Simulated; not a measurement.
# Timings for C6H12MnN2O4: PBE, RPA@PBE and more

C6H12MnN2O4 has 25 atoms, and is taken here as neutral and with spin multiplicity 6, which need not be its ground state. A run at the RPA@PBE/def2-TZVP level (489 basis functions) needed 12 s, on one NVIDIA H100 GPU and 2 threads of an AMD EPYC 7R13 (Zen 3), building on an earlier run. Every run below took under a minute.

Neighbour distances include: Mn–O 2.14 to 2.18 Å, Mn–N 2.27 to 2.29 Å, C–O 1.27 Å, C–C 1.41 to 1.42 Å. Single points, computed with an electronic-structure code. Settings: def2-TZVP (489 functions); unrestricted; no search from other starts; started from an earlier run. Each run used one NVIDIA H100 GPU and 2 threads of an AMD EPYC 7R13 (Zen 3).

| Method | Energy (hartree) | Correlation energy (hartree) | Dipole (D) | Wall time | Notes |
| --- | --- | --- | --- | --- | --- |
| PBE-D4 | −1796.71751 | – | 0.34 | 15 s | density fitting; also forces |
| r²SCAN-D4 | −1797.33399 | – | – | 16 s | density fitting |
| PBE0-D4 | −1796.75367 | – | – | 15 s | density fitting |
| MP2 | −1795.47175 | −2.67989 | – | 12 s | 17 frozen orbitals |
| RPA@PBE | −1796.77051 | −4.19585 | – | 12 s | 17 frozen orbitals |

No ratio to PBE-D4 is drawn for the higher levels, since the runs differ in settings.

The RPA@PBE run was launched with `dft run in.yaml --threads 2 --pin off --events-out ev --progress --plain --max-ram 32768MiB --backend cuda --devices 0, --max-vram 18GiB`.

Times are wall-clock times, each measured once on a shared host, where other jobs can slow it. Other jobs may have used the GPU too. The times of the program are those of a development build of December 2026. Results belong to these settings; their convergence is not shown here.
